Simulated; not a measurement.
In3Al5P8: results and run times by method

The system is a periodic cell of composition In3Al5P8. A run at the HSE06 level (64 atoms, 1×1×1 shifted k mesh) needed 28 s, on one NVIDIA H100 GPU and 4 threads of an AMD EPYC 7R13 (Zen 3). Every run below took under a minute.

Cell: 64 atoms, space group P1, edges of 11.232 Å, angles of 90°, 22.14 Å³ per atom. Single point with forces, populations, fields on a grid and analysis of states, run with an electronic-structure code. Settings: plane waves to 420 eV with PAW; a 1×1×1 shifted k mesh; no spin polarisation; symmetry off. HSE06 took 28 s on one NVIDIA H100 GPU and 4 threads of an AMD EPYC 7R13 (Zen 3). Result: gap 2.81 eV, largest force 0.043 eV/Å.

Starting cell: 64 atoms, space group P1, edges of 11.250 Å, angles of 90°, 22.25 Å³ per atom. Relaxation of the atoms and part of the cell, computed with an electronic-structure code. Further output: populations and fields on a grid. Settings: plane waves to 420 eV with PAW; a 1×1×1 shifted k mesh; no spin polarisation; symmetry off. PBEsol took 7.7 s on one NVIDIA H100 GPU and 4 threads of an AMD EPYC 7R13 (Zen 3). Result: relaxed volume 22.14 Å³/atom, gap 1.98 eV.

The HSE06 run was launched with:
    dft run in.yaml --threads 4 --pin off --max-ram 42750MiB --runs-dir r --events-out ev --progress --plain --backend cuda --devices 0, --max-vram 37GiB

Each time is the wall time of a single run on a host shared with other jobs, which makes it rough. Other jobs may have used the GPU too. The program was a development build of December 2026, and later builds may differ in speed. Gaps are read on the k mesh, which can miss the band edges. The results hold for the settings shown, and need not be converged.
